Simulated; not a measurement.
The cost of calculations on Sn7

Sn7 has 7 atoms, and is taken here as neutral and with spin multiplicity 3, which need not be its ground state. A run at the PBE0-D4/def2-TZVP level (350 basis functions) needed 97 s, on 4 threads of an Arm Neoverse V2. Every run below took under five minutes.

Neighbour distances: Sn–Sn 2.93 to 3.40 Å. Single points, computed with an electronic-structure code. Settings: def2-TZVP (350 functions); unrestricted; no search from other starts; core potential. Each run used 4 threads of an Arm Neoverse V2.

Method     Energy (hartree)  Wall time  Notes
PBE-D4     −1500.42165       32 s       started from an earlier run
r²SCAN-D4  −1500.95482       2.2 min    started from an earlier run
PBE0-D4    −1500.44867       97 s

No ratio to PBE-D4 is drawn for r²SCAN-D4 or PBE0-D4, because of different settings or a start from an earlier run.

The PBE0-D4 run was launched with:
    dft run in.yaml --threads 4 --pin off --events-out ev --progress --plain --max-ram 6963MiB

Each time is the wall time of a single run on a shared host, where other jobs can slow it. The times of the program are those of a development build of December 2026. The results hold for the settings shown, and need not be converged.
